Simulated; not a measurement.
# InSiH3F2: results and run times by method

InSiH3F2 (SMILES F[SiH](F)[InH2]) has 7 atoms, and is taken here as neutral and with spin multiplicity 3, which need not be its ground state. A run at the PBE0/def2-TZVPD level (206 basis functions) took 52 s, on 1 thread of an AMD EPYC (Zen 3). Every run below took under a minute.

Neighbour distances: In–Si 2.59 Å, Si–F 1.63 Å, In–H 1.73 Å, Si–H 1.49 Å. Single point, computed with an electronic-structure code. Settings: def2-TZVPD (206 functions); unrestricted; core potential. PBE0 took 52 s on 1 thread of an AMD EPYC (Zen 3). Result: energy −680.88435 hartree.

Another geometry was used too. Neighbour distances: In–Si 2.58 Å, Si–F 1.61 Å, In–H 1.76 Å, Si–H 1.46 Å. Single point, computed with an electronic-structure code. Settings: def2-SVP (87 functions); unrestricted; no search from other starts; core potential. r²SCAN-D4 took 12 s on 1 thread of an AMD EPYC (Zen 3). Result: energy −680.77648 hartree.

The PBE0/def2-TZVPD run was launched with `dft run input.yaml --threads 1 --pin off --max-ram 2610MiB --events-out events.jsonl --progress --plain --runs-dir runs`.

Each time is the wall time of a single run on a shared host, where other jobs can slow it. The times of the program are those of a development build of December 2026. Unless noted, its times include a search for a lower state from other starts. Results belong to these settings; their convergence is not shown here.
